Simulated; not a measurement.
# CH5AlBFO: results and run times by method

CH5AlBFO (SMILES [BH+][O][AlH-]([CH3])[F]) has 10 atoms, and is taken here as neutral and with spin multiplicity 1. A run at the r²SCAN-D4/def2-SVP level (99 basis functions) took 1.8 s, on 2 threads of an Arm Neoverse V1. Every run below took under ten seconds.

Neighbour distances include: Al–F 1.67 Å, Al–O 1.94 Å, Al–C 2.00 Å, B–O 1.19 Å. Single points, computed with an electronic-structure code. Each run used 2 threads of an Arm Neoverse V1.

| Method | Basis | Energy (hartree) | Wall time | Notes |
| --- | --- | --- | --- | --- |
| r²SCAN-D4 | def2-SVP (99 functions) | −483.17438 | 1.8 s | no search from other starts |
| HF | STO-3G (34 functions) | −475.70229 | 0.14 s |  |

No ratio is drawn from the two times, since the runs differ in settings.

The r²SCAN-D4/def2-SVP run was launched with `dft run input.yaml --threads 2 --pin off --max-ram 4350MiB --events-out events.jsonl --progress --plain --runs-dir runs`.

Times are wall-clock times, each measured once on a shared host, where other jobs can slow it. The program was a development build of December 2026, and later builds may differ in speed. Unless noted, its times include a search for a lower state from other starts. The results hold for the settings shown, and need not be converged.
